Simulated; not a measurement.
# What PBE and r²SCAN cost for Al2SiP3

The system is a crystal of composition Al2SiP3. A relaxation of cell and atoms at the r²SCAN level (6 atoms, 10×10×10 k mesh) needed 7.3 min, on 2 threads of an Intel Xeon at 2.5 GHz (Skylake/Cascade Lake). Every run below took under ten minutes.

Starting cell: 6 atoms, space group I-4m2, edges of 3.826, 3.826 and 8.556 Å, angles of 102.9°, 102.9° and 90°, 19.81 Å³ per atom. Relaxation of cell and atoms, computed with an electronic-structure code. Further output: populations. Settings: plane waves to 500 eV with PAW; a 10×10×10 k mesh; no spin polarisation. r²SCAN took 7.3 min on 2 threads of an Intel Xeon at 2.5 GHz (Skylake/Cascade Lake). Result: relaxed volume 19.78 Å³/atom, no gap.

Starting cell: 6 atoms, space group I-4m2, edges of 3.852, 3.852 and 8.612 Å, angles of 102.9°, 102.9° and 90°, 20.20 Å³ per atom. Relaxation of cell and atoms, computed with an electronic-structure code. Further output: populations. Settings: plane waves to 420 eV with PAW; a 10×10×10 k mesh; no spin polarisation. PBE took 1.9 min on 2 threads of an Intel Xeon Platinum 8259CL (Cascade Lake). Result: relaxed volume 20.11 Å³/atom, no gap.

The r²SCAN run was launched with `dft run input.yaml --threads 2 --pin off --max-ram 5120MiB --backend cpu --events-out ev --progress --plain --runs-dir out`.

Times are wall-clock times, each measured once on a host shared with other jobs, which makes it rough. The times of the program are those of a development build of December 2026. Results belong to these settings; their convergence is not shown here.
